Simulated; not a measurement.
# What PBEsol and CCSD(T) cost for CF3OSi

CF3OSi (SMILES F[C-](F)F.O=[Si]) has 6 atoms, and is taken here with a charge of −1 and with spin multiplicity 1. A run at the CCSD(T)/def2-SVPD level (136 basis functions) finished in 61 s, on 1 thread of an Intel Xeon at 2.7 GHz. Every run below took under five minutes.

Neighbour distances: Si–O 1.51 Å, C–F 1.42 Å. No bond of normal length joins CF3 and SiO, which come within 2.88 Å. Single points, run with an electronic-structure code. Settings: def2-SVPD (136 functions). Each one ran with 1 thread of an Intel Xeon at 2.7 GHz.

| Method | Energy (hartree) | Correlation energy (hartree) | Wall time | Notes |
| --- | --- | --- | --- | --- |
| PBEsol-D3(BJ) | −699.63081 | – | 4.8 s |  |
| SVWN5 | −698.07757 | – | 2.8 s |  |
| B97M-V | −701.73981 | – | 11 s |  |
| B3LYP | −701.98736 | – | 3.9 s |  |
| ωB97X | −701.86273 | – | 12 s |  |
| ωB97X-V | −701.78182 | – | 11 s |  |
| RPA@PBE | −700.97950 | −1.52297 | 11 s | 10 frozen orbitals |
| CCSD(T) | −700.60465 | −1.06983 | 61 s | 10 frozen orbitals |

No ratio to PBEsol-D3(BJ) is drawn for the higher levels, because of different settings or searches for a lower state.

The CCSD(T) run was launched with `dft run job.yaml --threads 1 --pin off --max-ram 2610MiB --events-out events.jsonl --progress --plain --runs-dir runs`.

Each time is the wall time of a single run on a shared host, where other jobs can slow it. The times of the program are those of a development build of December 2026. Unless noted, its times include a search for a lower state from other starts. The results hold for the settings shown, and need not be converged.
